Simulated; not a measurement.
# C2H9AlOSi: results and run times by method

C2H9AlOSi has 14 atoms, and is taken here as neutral and with spin multiplicity 1. A run at the CCSD(T)/def2-TZVPP level (303 basis functions) finished in 16 min, on 4 threads of an Arm Neoverse V1.

Neighbour distances include: Al–O 1.95 Å, Si–C 1.89 Å, Al–C 1.95 Å, C–O 1.53 Å. Single points, run with an electronic-structure code. Each run used 4 threads of an Arm Neoverse V1.

| Method | Basis | Energy (hartree) | Correlation energy (hartree) | HOMO–LUMO gap (eV) | Dipole (D) | Wall time | Notes |
| --- | --- | --- | --- | --- | --- | --- | --- |
| PBE-D4 | def2-TZVPP (303 functions) | −688.34243 | – | 4.57 | 2.20 | 3.9 s | also forces |
| r²SCAN-D4 | def2-TZVPP (303 functions) | −688.68293 | – | 5.21 | 2.23 | 7.5 s | also forces |
| PBE0-D4 | def2-TZVPP (303 functions) | −688.41076 | – | 6.59 | – | 4.7 s |  |
| ωB97M-V | def2-TZVPP (303 functions) | −688.70605 | – | 10.32 | 2.22 | 19 s | also forces |
| ωB97X-V | def2-TZVPP (303 functions) | −688.69277 | – | 10.80 | – | 13 s |  |
| B2PLYP | def2-TZVPP (303 functions) | −688.45456 | – | – | – | 8.5 s | 13 frozen orbitals |
| MP2 | def2-QZVPP (581 functions) | −687.62363 | −0.86086 | – | – | 39 s | 13 frozen orbitals |
| CCSD(T) | def2-TZVPP (303 functions) | −687.63370 | −0.89458 | – | – | 16 min | 13 frozen orbitals |

On like hardware and at like settings, r²SCAN-D4/def2-TZVPP took about 1.9 times as long as PBE-D4/def2-TZVPP, and ωB97M-V/def2-TZVPP about 4.7 times. No ratio to PBE-D4/def2-TZVPP is drawn for the other higher levels, since the runs differ in settings.

The CCSD(T)/def2-TZVPP run was launched with `dft run in.yaml --threads 4 --pin off --events-out ev --progress --plain --max-ram 10444MiB`.

Each time is the wall time of a single run on a host shared with other jobs, which makes it rough. The program was a development build of December 2026, and later builds may differ in speed. Unless noted, its times include a search for a lower state from other starts. The results hold for the settings shown, and need not be converged.
